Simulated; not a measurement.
# What PBE and r²SCANh cost for BH2OBrCl2

BH2OBrCl2 has 7 atoms, and is taken here as neutral and with spin multiplicity 1. A geometry optimisation at the r²SCANh-D4/def2-SVP level (106 basis functions) needed 36 s, on 4 threads of an Intel Xeon Platinum 8259CL (Cascade Lake).

Neighbour distances at the start include: B–Br 2.01 Å, B–Cl 1.75 Å, B–O 1.33 Å, Cl–H 1.33 Å. No bond of normal length joins BHOBrCl and HCl, which come within 2.75 Å. Geometry optimisation, run with an electronic-structure code. Settings: def2-SVP (106 functions). r²SCANh-D4 took 36 s on 4 threads of an Intel Xeon Platinum 8259CL (Cascade Lake). Result: energy −3595.17273 hartree, dipole 1.50 D.

Neighbour distances at the start include: B–Br 2.01 Å, B–Cl 1.76 Å, B–O 1.34 Å, Cl–H 1.34 Å. No bond of normal length joins BHOBrCl and HCl, which come within 2.75 Å. Geometry optimisation, run with an electronic-structure code. Settings: def2-SVP (106 functions). PBE took 32 s on 2 threads of an Arm Neoverse N1. Result: energy −3594.41032 hartree, dipole 1.85 D.

The r²SCANh-D4 run was launched with `dft run input.yaml --threads 4 --pin off --max-ram 5120MiB --backend cpu --events-out ev --progress --plain --runs-dir out`.

Times are wall-clock times, each measured once on a host shared with other jobs, which makes it rough. The times of the program are those of a development build of December 2026. Unless noted, its times include a search for a lower state from other starts. Results belong to these settings; their convergence is not shown here.
